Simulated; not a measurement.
# Timings for La15CO24: PBE, HSE06 and more

The system is a supercell of composition La15CO24 with a charge of +1 per cell. A run at the HSE06 level (40 atoms, 1×1×1 shifted k mesh) took 89 s, on 8 threads of an Intel Xeon Platinum 8375C (Ice Lake), building on an earlier run. Every run below took under five minutes.

Cell: 40 atoms, edges of 7.881, 7.881 and 12.376 Å, angles of 90°, 90° and 120°, 16.64 Å³ per atom. Single points with forces, computed with an electronic-structure code. Settings: a 1×1×1 shifted k mesh; no spin polarisation. Each run used 8 threads of an Intel Xeon Platinum 8375C (Ice Lake).
- PBE (plane waves to 550 eV with PAW (an earlier set)): 14 s; gap 3.76 eV, largest force 0.013 eV/Å
- r²SCAN (plane waves to 500 eV with PAW (an earlier set)): 15 s; gap 4.14 eV, largest force 0.520 eV/Å
- HSE06 (plane waves to 420 eV with PAW (an earlier set); started from an earlier run; also populations and analysis of states): 89 s; gap 5.27 eV, largest force 0.995 eV/Å

No ratio to PBE is drawn for r²SCAN or HSE06, since the runs differ in settings.

The HSE06 run was launched with `dft run input.yaml --threads 8 --pin off --max-ram 19783MiB --backend cpu --events-out ev --progress --plain --runs-dir out`.

Each time is the wall time of a single run on a shared host, where other jobs can slow it. The program was a development build of December 2026, and later builds may differ in speed. Gaps lie between the cell's highest filled and lowest empty level on the k mesh. The 1×1×1 mesh is coarse, and a denser one would cost more. Results belong to these settings; their convergence is not shown here.
